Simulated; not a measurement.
# The cost of calculations on SiC

The system is a periodic cell of composition SiC. A run at the r²SCAN level (216 atoms, 1×1×1 k mesh) took 7.9 min, on 7 threads of an Arm Neoverse V2. Every run below took under ten minutes.

Cell: 216 atoms, space group P1, edges of 13.437, 13.437 and 13.071 Å, angles of 90°, 10.92 Å³ per atom. Single points with forces, populations and analysis of states, run with an electronic-structure code. Settings: a 1×1×1 k mesh; no spin polarisation. Each one ran with 7 threads of an Arm Neoverse V2.
- PBE (plane waves to 420 eV with PAW): 2.6 min; gap 0.05 eV, largest force 26.733 eV/Å
- r²SCAN (plane waves to 500 eV with PAW): 7.9 min; gap 0.10 eV, largest force 26.971 eV/Å

No cost ratio is given, since the runs differ in settings. The forces show that the atoms are well away from equilibrium.

The r²SCAN run was launched with `dft run in.yaml --threads 7 --pin off --max-ram 13300MiB --runs-dir r --events-out ev --progress --plain`.

Times are wall-clock times, each measured once on a shared host, where other jobs can slow it. The program was a development build of December 2026, and later builds may differ in speed. Gaps are read on the k mesh, which can miss the band edges. Results belong to these settings; their convergence is not shown here.
